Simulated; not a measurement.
# How long does CCSD(T) take for C2H4F3GaO?

C2H4F3GaO has 11 atoms, and is taken here with a charge of +1 and with spin multiplicity 2. A run at the CCSD(T)/def2-TZVPP level (290 basis functions) finished in 43 s, on one NVIDIA H100 GPU and 2 threads of an AMD EPYC 7R13 (Zen 3). Every run below took under a minute.

Neighbour distances include: Ga–O 1.80 Å, C–F 1.33 to 1.35 Å, C–O 1.38 Å, C–C 1.52 Å. Single points, computed with an electronic-structure code. Settings: unrestricted. Each run used one NVIDIA H100 GPU and 2 threads of an AMD EPYC 7R13 (Zen 3).

| Method | Basis | Energy (hartree) | Correlation energy (hartree) | Wall time | Notes |
| --- | --- | --- | --- | --- | --- |
| PBE-D4 | def2-TZVPP (290 functions) | −2377.32207 | – | 4.4 s |  |
| r²SCAN-D4 | def2-TZVPP (290 functions) | −2377.85263 | – | 6.0 s |  |
| B3LYP-D4 | def2-TZVPP (290 functions) | −2378.11594 | – | 4.3 s |  |
| PBE0-D4 | def2-TZVPP (290 functions) | −2377.35066 | – | 3.3 s |  |
| ωB97M-V | def2-TZVPP (290 functions) | −2377.81920 | – | 6.5 s |  |
| B2PLYP | def2-TZVPP (290 functions) | −2377.40419 | – | 5.5 s | 15 frozen orbitals |
| MP2 | def2-QZVPP (551 functions) | −2376.24627 | −1.82491 | 21 s | 15 frozen orbitals |
| CCSD(T) | def2-TZVPP (290 functions) | −2375.91442 | −1.55431 | 43 s | 15 frozen orbitals |

No ratio to PBE-D4/def2-TZVPP is drawn for the higher levels, because of different settings or searches for a lower state.

The CCSD(T)/def2-TZVPP run was launched with `dft run in.yaml --threads 2 --pin off --events-out ev --progress --plain --max-ram 31744MiB --backend cuda --devices 0, --max-vram 18GiB`.

Times are wall-clock times, each measured once on a host shared with other jobs, which makes it rough. Other jobs may have used the GPU too. The times of the program are those of a development build of December 2026. Unless noted, its times include a search for a lower state from other starts. Results belong to these settings; their convergence is not shown here.
